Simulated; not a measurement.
# KBr3 at 2 levels of theory: results, times and hardware

The system is a crystal of composition KBr3. A relaxation of cell and atoms at the r²SCAN level (8 atoms, 6×6×6 k mesh) needed 2.0 min, on 1 thread of an Arm Neoverse V1.

Starting cell: 8 atoms, space group P6_3/mmc, edges of 6.412, 6.412 and 7.087 Å, angles of 90°, 90° and 120°, 31.55 Å³ per atom. Relaxations of cell and atoms, run with an electronic-structure code. Settings: a 6×6×6 k mesh; no spin polarisation. Each one ran with 1 thread of an Arm Neoverse V1.
- PBE (plane waves to 420 eV with PAW): 1.9 min; relaxed volume 34.52 Å³/atom, no gap
- r²SCAN (plane waves to 500 eV with PAW): 2.0 min; relaxed volume 31.48 Å³/atom, no gap

No cost ratio is given, since the runs differ in settings.

The r²SCAN run was launched with `dft run input.yaml --threads 1 --pin off --max-ram 2560MiB --backend cpu --events-out ev --progress --plain --runs-dir out`.

Each time is the wall time of a single run on a host shared with other jobs, which makes it rough. The times of the program are those of a development build of December 2026. Results belong to these settings; their convergence is not shown here.
